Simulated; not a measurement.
CH7BOSi: results and run times by method

CH7BOSi has 11 atoms, and is taken here with a charge of +1 and with spin multiplicity 2. A run at the ωB97X/def2-mTZVPP level (124 basis functions) finished in 18 s, on 2 threads of an Intel Xeon Platinum 8259CL (Cascade Lake). Every run below took under a minute.

Neighbour distances include: Si–C 1.88 Å, B–O 1.36 Å, B–C 1.55 Å, Si–H 1.49 Å. Single points, run with an electronic-structure code. Settings: unrestricted. Each one ran with 2 threads of an Intel Xeon Platinum 8259CL (Cascade Lake).

Method  Basis                        Energy (hartree)  Wall time  Notes
B97M-V  6-31G* (74 functions)        −431.43663        17 s
r²SCAN  def2-SVP (95 functions)      −431.24527        8.5 s      density fitting; also forces
ωB97X   def2-mTZVPP (124 functions)  −431.55153        18 s       density fitting

No ratio to B97M-V/6-31G* is drawn for ωB97X/def2-mTZVPP, since the runs differ in settings.

The ωB97X/def2-mTZVPP run was launched with:
    dft run in.yaml --threads 2 --pin off --events-out ev --progress --plain --max-ram 4352MiB

Each time is the wall time of a single run on a host shared with other jobs, which makes it rough. The times of the program are those of a development build of December 2026. Unless noted, its times include a search for a lower state from other starts. The results hold for the settings shown, and need not be converged.
